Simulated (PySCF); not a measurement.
# C9H7NS: results and run times by method

C9H7NS (SMILES c1cc(-c2ccsc2)ccn1) has 18 atoms, and is taken here as neutral and with spin multiplicity 1. An NMR calculation at the PBE0/pcSseg-1 level (229 basis functions) needed 27 s in PySCF, on 2 threads of an AMD EPYC 7B13 (Zen 3). Every run below took under five minutes.

Neighbour distances: C–S 1.71 to 1.72 Å, C–N 1.33 Å, C–C 1.37 to 1.47 Å, C–H 1.09 to 1.10 Å. NMR calculations, computed with PySCF 2.14.0 (with in-house routines). Settings: density fitting. Each run used 2 threads of an AMD EPYC 7B13 (Zen 3).

| Method | Basis | Mean C shielding (ppm) | Mean H shielding (ppm) | HOMO–LUMO gap (eV) | Wall time | Notes |
| --- | --- | --- | --- | --- | --- | --- |
| PBE0 | pcSseg-1 (229 functions) | 45.2 | 23.47 | 5.54 | 27 s | also field gradients |
| ωB97X-D | pcSseg-2 (501 functions) | 38.6 | 23.32 | 8.85 | 2.2 min |  |

No cost ratio is given, since the runs differ in settings.

Each time is the wall time of a single run on a host shared with other jobs, which makes it rough. Results belong to these settings; their convergence is not shown here.
